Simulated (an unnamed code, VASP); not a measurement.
# LuBiBr6: results and run times by method

The system is a crystal of composition LuBiBr6. A relaxation of cell and atoms at the r²SCAN+rVV10 level (8 atoms, 4×4×4 k mesh) needed 2.4 h in VASP, with 1 MPI rank on an Intel Xeon (Emerald Rapids).

Starting cell: 8 atoms, space group Fm-3m, edges of 7.830 Å, angles of 60°, 42.43 Å³ per atom. Relaxation of cell and atoms, run with VASP 6.6.1. Settings: plane waves to 660 eV with PAW (Bi_d, Br, Lu); a 4×4×4 k mesh; no spin polarisation. r²SCAN+rVV10 took 2.4 h with 1 MPI rank on an Intel Xeon (Emerald Rapids). Result: relaxed volume 42.99 Å³/atom, gap 2.77 eV.

The time of r²SCAN+rVV10 includes a first relaxation with PBE, which took 27 min.

Starting cell: 8 atoms, space group P1, edges of 7.817, 7.747 and 7.826 Å, angles of 119.2°, 119.9° and 90.2°, 42.36 Å³ per atom. Relaxation of cell and atoms, computed with the unnamed code. Settings: plane waves to 420 eV with PAW; a 4×4×4 k mesh; no spin polarisation; PBEsol. Result: relaxed volume 31.81 Å³/atom, gap 2.82 eV.

Each step of the r²SCAN+rVV10 run was launched with `mpirun -np 1 vasp_std > vasp.out`.

Times are wall-clock times, each measured once on a shared host, where other jobs can slow it. Gaps are read on the k mesh, which can miss the band edges. Results belong to these settings; their convergence is not shown here.
